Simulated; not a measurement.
Al2P2H8: results and run times by method

Al2P2H8 has 12 atoms, and is taken here as neutral and with spin multiplicity 1. A run at the CCSD(T)/def2-TZVPP level (280 basis functions) finished in 7.2 min, on 4 threads of an Arm Neoverse V2, building on an earlier run. Every run below took under ten minutes.

Neighbour distances: Al–P 2.46 Å, P–H 1.42 Å, Al–H 1.59 Å. Single points, run with an electronic-structure code. Settings: no search from other starts. Hardware for each run: 4 threads of an Arm Neoverse V2.

Method     Basis                       Energy (hartree)  Correlation energy (hartree)  HOMO–LUMO gap (eV)  Wall time  Notes
BLYP-D4    def2-TZVP (196 functions)   −1172.44078       –                             4.24                2.1 s      started from an earlier run
PBE-D4     def2-TZVP (196 functions)   −1171.84102       –                             4.19                1.9 s      started from an earlier run
B97M-V     def2-TZVP (196 functions)   −1172.15712       –                             4.54                10 s       started from an earlier run
r²SCAN-D4  def2-TZVP (196 functions)   −1172.33296       –                             4.59                3.8 s      started from an earlier run
HF         6-31G (68 functions)        −1169.80549       –                             12.04               0.30 s
LC-ωPBE    def2-TZVP (196 functions)   −1172.07636       –                             10.80               2.3 s      started from an earlier run
PBE0-D4    def2-TZVP (196 functions)   −1171.95770       –                             6.08                2.6 s      started from an earlier run
ωB97M-V    def2-TZVP (196 functions)   −1172.33188       –                             9.93                9.5 s      started from an earlier run
B2PLYP     def2-TZVP (196 functions)   −1171.93395       –                             –                   4.2 s      20 frozen orbitals; started from an earlier run
MP2        def2-TZVP (196 functions)   −1170.51162       −0.46966                      –                   1.8 s      20 frozen orbitals; started from an earlier run
RPA@PBE    def2-TZVP (196 functions)   −1170.90871       −0.93133                      –                   3.9 s      20 frozen orbitals; started from an earlier run
CCSD(T)    def2-TZVPP (280 functions)  −1170.64252       −0.59868                      –                   7.2 min    20 frozen orbitals; started from an earlier run

No ratio to PBE-D4/def2-TZVP is drawn for the higher levels, because of different settings or a start from an earlier run.

The CCSD(T)/def2-TZVPP run was launched with:
    dft run in.yaml --threads 4 --pin off --events-out ev --progress --plain --max-ram 3916MiB

Each time is the wall time of a single run on a host shared with other jobs, which makes it rough. The times of the program are those of a development build of December 2026. The results hold for the settings shown, and need not be converged.
